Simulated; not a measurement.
What PBE and r²SCAN cost for Sc6Ru7Al16

The system is a periodic cell of composition Sc6Ru7Al16. A run at the r²SCAN level (29 atoms, 5×5×5 k mesh) took 64 s, on 1 thread of an Intel Xeon 6975P-C (Granite Rapids). Every run below took under five minutes.

Cell: 29 atoms, space group Fm-3m, edges of 8.750 Å, angles of 60°, 16.33 Å³ per atom. Single points with forces, stress, populations and field gradients, run with an electronic-structure code. Settings: no spin polarisation. Hardware for each run: 1 thread of an Intel Xeon 6975P-C (Granite Rapids).

Method  Basis        k mesh  Gap (eV)  Pressure (GPa)  Largest force (eV/Å)  Wall time
PBE     PAW, 420 eV  4×4×4   none      0.1             0.087                 28 s
r²SCAN  PAW, 500 eV  5×5×5   none      −2.1            0.186                 64 s

No cost ratio is given, since the runs differ in settings.

The r²SCAN run was launched with:
    dft run input.yaml --threads 1 --pin off --max-ram 2560MiB --backend cpu --events-out ev --progress --plain --runs-dir out

Times are wall-clock times, each measured once on a shared host, where other jobs can slow it. The program was a development build of December 2026, and later builds may differ in speed. Results belong to these settings; their convergence is not shown here.
